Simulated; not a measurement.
# What PBE and CCSD(T) cost for P2Se

P2Se has 3 atoms, and is taken here as neutral and with spin multiplicity 1. A run at the CCSD(T)/def2-TZVPPD level (153 basis functions) needed 9.5 s, on 4 threads of an Arm Neoverse V2, building on an earlier run. Every run below took under ten seconds.

Neighbour distances: P–Se 2.19 Å, P–P 2.01 Å. Single points, run with an electronic-structure code. Settings: no search from other starts; started from an earlier run. Each one ran with 4 threads of an Arm Neoverse V2.

| Method | Basis | Energy (hartree) | Correlation energy (hartree) | HOMO–LUMO gap (eV) | Wall time | Notes |
| --- | --- | --- | --- | --- | --- | --- |
| PBE-D4 | def2-TZVPD (143 functions) | −3083.58234 | – | 0.23 | 1.0 s |  |
| r²SCAN-D4 | def2-TZVPD (143 functions) | −3084.17585 | – | 0.37 | 2.4 s |  |
| PBE0-D4 | def2-TZVPD (143 functions) | −3083.69323 | – | 1.73 | 1.6 s |  |
| CCSD(T) | def2-TZVPPD (153 functions) | −3081.88897 | −0.61263 | – | 9.5 s | 19 frozen orbitals |

No ratio to PBE-D4/def2-TZVPD is drawn for r²SCAN-D4/def2-TZVPD, PBE0-D4/def2-TZVPD or CCSD(T)/def2-TZVPPD, because of different settings or a start from an earlier run. The T1 diagnostic reaches 0.063, so coupled cluster is less dependable here than usual.

The CCSD(T)/def2-TZVPPD run was launched with `dft run in.yaml --threads 4 --pin off --events-out ev --progress --plain --max-ram 3916MiB`.

Times are wall-clock times, each measured once on a shared host, where other jobs can slow it. The times of the program are those of a development build of December 2026. Results belong to these settings; their convergence is not shown here.
